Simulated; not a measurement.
# What PBE and HSE06 cost for W17GaS35

The system is a supercell of composition W17GaS35 with a charge of −1 per cell. A run at the HSE06 level (53 atoms, 1×1×1 shifted k mesh) needed 84 s, on one NVIDIA H100 GPU and 2 threads of an AMD EPYC 7R13 (Zen 3), building on an earlier run.

Cell: 53 atoms, edges of 9.381, 9.381 and 12.165 Å, angles of 90°, 90° and 120°, 17.49 Å³ per atom. Single points with forces, computed with an electronic-structure code. Settings: a 1×1×1 shifted k mesh; spin-polarised; total moment held. Each run used one NVIDIA H100 GPU and 2 threads of an AMD EPYC 7R13 (Zen 3).

| Method | Basis | Gap (eV) | Largest force (eV/Å) | Net moment (μB) | Wall time | Notes |
| --- | --- | --- | --- | --- | --- | --- |
| PBE | PAW (an earlier set), 550 eV | 0.08 | 0.009 | 2.00 | 7.8 s |  |
| r²SCAN | PAW (an earlier set), 500 eV | 0.29 | 0.312 | 2.00 | 16 s |  |
| HSE06 | PAW (an earlier set), 420 eV | – | 0.549 | – | 84 s | started from an earlier run; also populations, field gradients and analysis of states |

No ratio to PBE is drawn for r²SCAN or HSE06, since the runs differ in settings. At one k point in this cell, the results of HSE06 may be off.

Each time is the wall time of a single run on a host shared with other jobs, which makes it rough. Other jobs may have used the GPU too. The times of the program are those of a development build of December 2026. With spin, its times can include a search for a lower state. Gaps lie between the cell's highest filled and lowest empty level on the k mesh. The 1×1×1 mesh is coarse, and a denser one would cost more. The results hold for the settings shown, and need not be converged.
